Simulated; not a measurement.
# What CAM-B3LYP and PBE-QIDH cost for C2H6BiFO

C2H6BiFO (SMILES C[O][Bi]([CH3])[F]) has 11 atoms, and is taken here as neutral and with spin multiplicity 3, which need not be its ground state. A run at the PBE-QIDH/def2-SVP level (112 basis functions) needed 24 s, on 4 threads of an Intel Xeon 6975P-C (Granite Rapids).

Neighbour distances include: Bi–F 2.03 Å, Bi–O 2.05 Å, C–Bi 2.22 Å, C–O 1.41 Å. Single point with forces, run with an electronic-structure code. Settings: def2-SVP (112 functions); unrestricted; core potential. PBE-QIDH (8 frozen orbitals) took 24 s on 4 threads of an Intel Xeon 6975P-C (Granite Rapids). Result: energy −468.43553 hartree.

Another geometry was used too. Neighbour distances: Bi–F 2.40 Å, Bi–O 1.95 Å, C–Bi 2.28 Å, C–H 0.92 to 1.32 Å. No bond of normal length joins CH2, CH3BiFO and H, which come within 1.46 Å. The geometry need not be a minimum. Single point with forces, computed with an electronic-structure code. Settings: def2-mTZVPP (152 functions); unrestricted; core potential. CAM-B3LYP-D4 took 7.5 s on 4 threads of an Intel Xeon 6975P-C (Granite Rapids). Result: energy −469.18607 hartree, dipole 4.06 D.

The PBE-QIDH/def2-SVP run was launched with `dft run in.yaml --threads 4 --pin off --events-out ev --progress --plain --max-ram 10444MiB`.

Each time is the wall time of a single run on a host shared with other jobs, which makes it rough. The times of the program are those of a development build of December 2026. Unless noted, its times include a search for a lower state from other starts. The results hold for the settings shown, and need not be converged.
